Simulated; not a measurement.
# Mg64O64F at 3 levels of theory: results, times and hardware

The system is a supercell of composition Mg64O64F. A run at the HSE06 level (129 atoms, 1×1×1 k mesh) needed 33 s, on one NVIDIA H100 GPU and 4 threads of an AMD EPYC 7R13 (Zen 3). Every run below took under a minute.

Cell: 129 atoms, edges of 12.033 Å, angles of 60°, 9.55 Å³ per atom. Single points with forces, computed with an electronic-structure code. Settings: spin-polarised; total moment held. Each one ran with one NVIDIA H100 GPU and 4 threads of an AMD EPYC 7R13 (Zen 3).
- PBE (plane waves to 420 eV with PAW (an earlier set); 1×1×1 shifted mesh): 9.6 s; gap 1.44 eV, largest force 0.024 eV/Å, net moment 1.00 μB
- r²SCAN (plane waves to 500 eV with PAW (an earlier set); 1×1×1 mesh): 12 s; gap 2.33 eV, largest force 0.123 eV/Å, net moment 1.00 μB
- HSE06 (plane waves to 420 eV with PAW (an earlier set); 1×1×1 mesh): 33 s; gap 3.74 eV, largest force 0.296 eV/Å, net moment 1.00 μB

No ratio to PBE is drawn for r²SCAN or HSE06, since the runs differ in settings.

Each time is the wall time of a single run on a shared host, where other jobs can slow it. Other jobs may have used the GPU too. The program was a development build of December 2026, and later builds may differ in speed. With spin, its times can include a search for a lower state. Gaps lie between the cell's highest filled and lowest empty level on the k mesh. The results hold for the settings shown, and need not be converged.
